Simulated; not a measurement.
# The cost of calculations on CH2LiSe

CH2LiSe has 5 atoms, and is taken here as neutral and with spin multiplicity 2. A run at the CCSD(T)/def2-TZVPP level (126 basis functions) needed 59 s, on 2 threads of an Arm Neoverse V2. Every run below took under five minutes.

Neighbour distances include: C–Se 1.77 Å, Li–Se 2.62 Å, Li–C 1.97 Å, C–H 1.09 Å. Single points, computed with an electronic-structure code. Settings: def2-TZVPP (126 functions); unrestricted. Each run used 2 threads of an Arm Neoverse V2.
- PBE-D4: 5.5 s; energy −2447.85659 hartree
- r²SCAN-D4: 13 s; energy −2448.24745 hartree
- B3LYP-D4: 5.5 s; energy −2448.34032 hartree
- PBE0-D4: 7.5 s; energy −2447.93307 hartree
- ωB97M-V: 32 s; energy −2448.11626 hartree
- CCSD(T) (10 frozen orbitals): 59 s; energy −2446.74264 hartree, correlation energy −0.51801 hartree

No ratio to PBE-D4 is drawn for the higher levels, because of different settings or searches for a lower state. ⟨S²⟩ of the unrestricted determinant reaches 0.90, against 0.75 for a pure spin state.

The CCSD(T) run was launched with `dft run in.yaml --threads 2 --pin off --events-out ev --progress --plain --max-ram 4352MiB`.

Each time is the wall time of a single run on a shared host, where other jobs can slow it. The program was a development build of December 2026, and later builds may differ in speed. Unless noted, its times include a search for a lower state from other starts. The results hold for the settings shown, and need not be converged.
